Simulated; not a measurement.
# Ba3Ti4O11 at 3 levels of theory: results, times and hardware

The system is a slab of composition Ba3Ti4O11. A run at the HSE06 level (18 atoms, 6×6×1 k mesh) finished in 3.8 min, on 4 threads of an Intel Xeon Platinum 8375C (Ice Lake). Every run below took under five minutes.

Cell: 18 atoms, edges of 4.019, 4.019 and 26.058 Å, angles of 90°. Single points, run with an electronic-structure code. Settings: plane waves to 420 eV with PAW (an earlier set); no spin polarisation. Each run used 4 threads of an Intel Xeon Platinum 8375C (Ice Lake).
- PBE (10×10×1 mesh; also forces and fields on a grid): 44 s; gap 0.78 eV
- HSE06 (6×6×1 mesh): 3.8 min; gap 2.11 eV

No ratio is drawn from the two times, since the runs differ in settings.

Another structure of this composition, at the start: 18 atoms, edges of 3.983, 3.983 and 25.949 Å, angles of 90°. Relaxation of the atoms, computed with an electronic-structure code. Further output: fields on a grid. Settings: plane waves to 500 eV with PAW (an earlier set); an 8×8×1 k mesh; no spin polarisation. r²SCAN+rVV10 took 2.2 min on 4 threads of an Intel Xeon 6975P-C (Granite Rapids). Result: gap 1.09 eV.

The HSE06 run was launched with `dft run input.yaml --threads 4 --pin off --max-ram 12288MiB --backend cpu --events-out ev --progress --plain --runs-dir out`.

Times are wall-clock times, each measured once on a shared host, where other jobs can slow it. The program was a development build of December 2026, and later builds may differ in speed. Gaps lie between the cell's highest filled and lowest empty level on the k mesh. Results belong to these settings; their convergence is not shown here.
